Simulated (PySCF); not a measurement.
# C4H11GeN at 3 levels of theory: results, times and hardware

C4H11GeN (SMILES [NH2][GeH2][CH]1CCC1) has 17 atoms, and is taken here as neutral and with spin multiplicity 1. A TDDFT calculation at the PBE0/def2-SVPD level (226 basis functions) needed 27 s in PySCF, on 1 thread of an Intel Xeon 6975P-C (Granite Rapids). Every run below took under five minutes.

Neighbour distances include: Ge–N 1.82 Å, Ge–C 1.98 Å, C–C 1.53 to 1.54 Å, Ge–H 1.51 to 1.52 Å. TDDFT calculations with polarisability, computed with PySCF 2.14.0 (with in-house routines). Settings: density fitting. Hardware for each run: 1 thread of an Intel Xeon 6975P-C (Granite Rapids).
- KT3 (ANO-RCC-VDZP, 152 functions; 6 singlets and 2 triplets): 63 s; lowest singlet excitation 5.13 eV, HOMO–LUMO gap 5.02 eV
- B97-2 (def2-SVP, 157 functions; 3 singlets and 5 triplets; Tamm–Dancoff): 13 s; lowest singlet excitation 6.50 eV, HOMO–LUMO gap 7.71 eV
- PBE0 (def2-SVPD, 226 functions; 6 singlets and 2 triplets): 27 s; lowest singlet excitation 6.06 eV, HOMO–LUMO gap 7.45 eV

No ratio to KT3/ANO-RCC-VDZP is drawn for B97-2/def2-SVP or PBE0/def2-SVPD, since the runs differ in settings.

Times are wall-clock times, each measured once on a shared host, where other jobs can slow it. Results belong to these settings; their convergence is not shown here.
